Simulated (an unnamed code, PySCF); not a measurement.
# C4H9BO at 4 levels of theory: results, times and hardware

C4H9BO (SMILES B1CCCCO1) has 15 atoms, and is taken here as neutral and with spin multiplicity 1. A run at the CCSD(T)/def2-SVP level (129 basis functions) needed 36 s in the unnamed code, on 2 threads of an Intel Xeon at 2.7 GHz.

Neighbour distances include: C–O 1.43 Å, B–O 1.35 Å, C–C 1.52 to 1.54 Å, B–C 1.58 Å. Single points, computed with the unnamed code. Each run used 2 threads of an Intel Xeon at 2.7 GHz.

| Method | Basis | Energy (hartree) | Correlation energy (hartree) | Wall time | Notes |
| --- | --- | --- | --- | --- | --- |
| MP2 | def2-TZVPP (312 functions) | −257.42064 | −1.01578 | 13 s | 6 frozen orbitals |
| CCSD(T) | def2-SVP (129 functions) | −257.03612 | −0.91633 | 36 s | 6 frozen orbitals |

No cost ratio is given, since the runs differ in settings.

Another geometry was used too. Neighbour distances include: C–O 1.41 Å, B–O 1.33 Å, C–C 1.53 Å, B–C 1.60 Å. NMR calculation with field gradients and fields on a grid, computed with PySCF 2.14.0 (with in-house routines). Settings: pcSseg-1 (147 functions); density fitting; PBE0. Result: mean C shielding 150.7 ppm, mean H shielding 29.21 ppm, HOMO–LUMO gap 7.99 eV.

Neighbour distances include: C–O 1.41 Å, B–O 1.33 Å, C–C 1.53 Å, B–C 1.60 Å. Single point, run with the unnamed code. Settings: def2-SVP (129 functions); no search from other starts. r²SCAN-D4 took 3.3 s on 2 threads of an Intel Xeon at 2.7 GHz. Result: energy −257.61658 hartree.

The CCSD(T)/def2-SVP run was launched with `dft run input.yaml --threads 2 --pin off --max-ram 4350MiB --events-out events.jsonl --progress --plain --runs-dir runs`.

Each time is the wall time of a single run on a host shared with other jobs, which makes it rough. The times of the unnamed code are those of a development build of December 2026. Unless noted, its times include a search for a lower state from other starts. Results belong to these settings; their convergence is not shown here.
